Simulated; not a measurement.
The cost of calculations on CrO2

The system is a crystal of composition CrO2. A run at the r²SCAN level (6 atoms, 14×14×4 k mesh) needed 18 s, on 1 thread of an AMD EPYC 9R45 (Zen 5). Every run below took under a minute.

Cell: 6 atoms, space group Cmcm, edges of 2.980, 2.980 and 10.788 Å, angles of 90°, 90° and 122.6°, 13.46 Å³ per atom. Single points with forces and stress, run with an electronic-structure code. Settings: a 14×14×4 k mesh; no spin polarisation. Hardware for each run: 1 thread of an AMD EPYC 9R45 (Zen 5).

Method  Basis        Gap (eV)  Pressure (GPa)  Largest force (eV/Å)  Wall time  Notes
PBE     PAW, 420 eV  none      −10.6           0.423                 6.5 s
r²SCAN  PAW, 500 eV  none      −15.4           0.869                 18 s       also fields on a grid

No ratio is drawn from the two times, since the runs differ in settings.

The r²SCAN run was launched with:
    dft run input.yaml --threads 1 --pin off --max-ram 2560MiB --backend cpu --events-out ev --progress --plain --runs-dir out

Times are wall-clock times, each measured once on a host shared with other jobs, which makes it rough. The times of the program are those of a development build of December 2026. The results hold for the settings shown, and need not be converged.
